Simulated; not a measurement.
# The cost of calculations on ZnSiH3O2

ZnSiH3O2 has 7 atoms, and is taken here as neutral and with spin multiplicity 2. A run at the r²SCAN-D4/def2-SVP level (92 basis functions) finished in 2.2 s, on 2 threads of an Intel Xeon 6975P-C (Granite Rapids).

Neighbour distances: Zn–O 2.11 Å, Si–O 1.54 Å, Si–H 1.48 Å, O–H 0.96 Å. No bond of normal length joins H2O and ZnSiHO, which come within 2.58 Å. Single points, run with an electronic-structure code. Settings: unrestricted. Each run used 2 threads of an Intel Xeon 6975P-C (Granite Rapids).
- r²SCAN-D4 (def2-SVP, 92 functions; no search from other starts): 2.2 s; energy −2220.51484 hartree
- HF (STO-3G, 40 functions): 5.4 s; energy −2192.36961 hartree

No ratio is drawn from the two times, since the runs differ in settings. ⟨S²⟩ of the unrestricted determinant reaches 2.54, against 0.75 for a pure spin state.

The r²SCAN-D4/def2-SVP run was launched with `dft run input.yaml --threads 2 --pin off --max-ram 4350MiB --events-out events.jsonl --progress --plain --runs-dir runs`.

Times are wall-clock times, each measured once on a host shared with other jobs, which makes it rough. The times of the program are those of a development build of December 2026. Unless noted, its times include a search for a lower state from other starts. Results belong to these settings; their convergence is not shown here.
